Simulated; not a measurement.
# Timings for C24H8CrN16: PBE, B2PLYP and more

C24H8CrN16 has 49 atoms, and is taken here as neutral and with spin multiplicity 3, which need not be its ground state. A run at the B2PLYP/def2-SVP level (631 basis functions) took 1.7 min, on one NVIDIA H100 GPU and 2 threads of an AMD EPYC 7R13 (Zen 3), building on an earlier run.

Neighbour distances: Cr–N 1.98 Å, C–N 1.32 to 1.38 Å, C–C 1.41 to 1.46 Å, C–H 1.10 Å. Single points, run with an electronic-structure code. Settings: def2-SVP (631 functions); unrestricted; no search from other starts; density fitting; started from an earlier run. Hardware for each run: one NVIDIA H100 GPU and 2 threads of an AMD EPYC 7R13 (Zen 3).

| Method | Energy (hartree) | Wall time | Notes |
| --- | --- | --- | --- |
| PBE-D4 | −2836.40491 | 15 s |  |
| r²SCAN-D4 | −2837.60564 | 25 s |  |
| HF | −2826.56030 | 29 s |  |
| PBE0-D4 | −2836.39898 | 13 s |  |
| B2PLYP | −2836.50780 | 1.7 min | 45 frozen orbitals |

No ratio to PBE-D4 is drawn for r²SCAN-D4, PBE0-D4 or B2PLYP, because of a start from an earlier run. ⟨S²⟩ of the unrestricted determinant reaches 6.66, against 2.00 for a pure spin state.

The B2PLYP run was launched with `dft run in.yaml --threads 2 --pin off --events-out ev --progress --plain --max-ram 31744MiB --backend cuda --devices 0, --max-vram 18GiB`.

Each time is the wall time of a single run on a shared host, where other jobs can slow it. Other jobs may have used the GPU too. The times of the program are those of a development build of December 2026. Results belong to these settings; their convergence is not shown here.
